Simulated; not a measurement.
# The cost of calculations on MnF

MnF has 2 atoms, and is taken here as neutral and with spin multiplicity 5, which need not be its ground state. A run at the CCSDT(Q)/def2-SVP level (45 basis functions) needed 5.7 min, on 1 thread of an AMD EPYC. Every run below took under ten minutes.

Neighbour distances: Mn–F 1.79 Å. Single points, computed with an electronic-structure code. Each one ran with 1 thread of an AMD EPYC.

| Method | Basis | Energy (hartree) | Correlation energy (hartree) | Dipole (D) | Wall time | Notes |
| --- | --- | --- | --- | --- | --- | --- |
| BLYP | def2-SVP (45 functions) | −1250.64653 | – | – | 24 s | unrestricted |
| PBE | def2-SVP (45 functions) | −1250.26907 | – | – | 37 s | unrestricted |
| r²SCAN | def2-SVP (45 functions) | −1250.54709 | – | 2.92 | 33 s | unrestricted; also forces |
| HF | def2-SVP (45 functions) | −1249.06690 | – | – | 2.3 s | unrestricted |
| B3LYP | def2-SVP (45 functions) | −1250.63762 | – | – | 9.0 s | unrestricted |
| PBE0 | def2-SVP (45 functions) | −1250.29998 | – | 3.16 | 10 s | unrestricted; also forces |
| r²SCANh | def2-SVP (45 functions) | −1250.53422 | – | – | 15 s | unrestricted |
| B2PLYP | def2-SVP (45 functions) | −1250.25750 | – | – | 26 s | 10 frozen orbitals; unrestricted |
| RPA@PBE | def2-SVP (45 functions) | −1249.45411 | −0.46701 | – | 25 s | 10 frozen orbitals; unrestricted |
| CCSDT | STO-3G (23 functions) | −1235.80293 | −0.08170 | – | 16 s | 10 frozen orbitals; restricted open-shell; also forces |
| CCSDT(Q) | def2-SVP (45 functions) | −1249.34209 | −0.27518 | – | 5.7 min | 10 frozen orbitals; unrestricted |

No ratio to PBE/def2-SVP is drawn for the higher levels, because of different settings or searches for a lower state. ⟨S²⟩ of the unrestricted determinant reaches 6.97, against 6.00 for a pure spin state. The T1 diagnostic reaches 0.045, so coupled cluster is less dependable here than usual. A busy host probably lengthened several of these runs.

The CCSDT(Q)/def2-SVP run was launched with `dft run in.yaml --threads 1 --pin off --events-out ev --progress --plain --max-ram 2393MiB`.

Each time is the wall time of a single run on a shared host, where other jobs can slow it. The program was a development build of December 2026, and later builds may differ in speed. Unless noted, its times include a search for a lower state from other starts. The results hold for the settings shown, and need not be converged.
